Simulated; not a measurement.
CHFLiSi at 6 levels of theory: results, times and hardware

CHFLiSi has 5 atoms, and is taken here as neutral and with spin multiplicity 2. A run at the CCSD(T)/def2-TZVPP level (137 basis functions) needed 66 s, on 2 threads of an Arm Neoverse V1. Every run below took under five minutes.

Neighbour distances include: Si–C 1.76 Å, Li–Si 2.53 Å, C–F 1.32 Å, Li–C 1.95 Å. Single points, run with an electronic-structure code. Settings: def2-TZVPP (137 functions); unrestricted. Hardware for each run: 2 threads of an Arm Neoverse V1.

Method     Energy (hartree)  Correlation energy (hartree)  Wall time  Notes
PBE-D4     −435.22411        –                             3.7 s
r²SCAN-D4  −435.43568        –                             11 s
B3LYP-D4   −435.56232        –                             4.7 s
PBE0-D4    −435.24557        –                             5.5 s
ωB97M-V    −435.45728        –                             32 s
CCSD(T)    −434.82308        −0.59169                      66 s       7 frozen orbitals

No ratio to PBE-D4 is drawn for the higher levels, because of different settings or searches for a lower state. ⟨S²⟩ of the unrestricted determinant reaches 1.15, against 0.75 for a pure spin state. The T1 diagnostic reaches 0.054, so coupled cluster is less dependable here than usual.

The CCSD(T) run was launched with:
    dft run in.yaml --threads 2 --pin off --events-out ev --progress --plain --max-ram 4352MiB

Each time is the wall time of a single run on a shared host, where other jobs can slow it. The times of the program are those of a development build of December 2026. Unless noted, its times include a search for a lower state from other starts. Results belong to these settings; their convergence is not shown here.
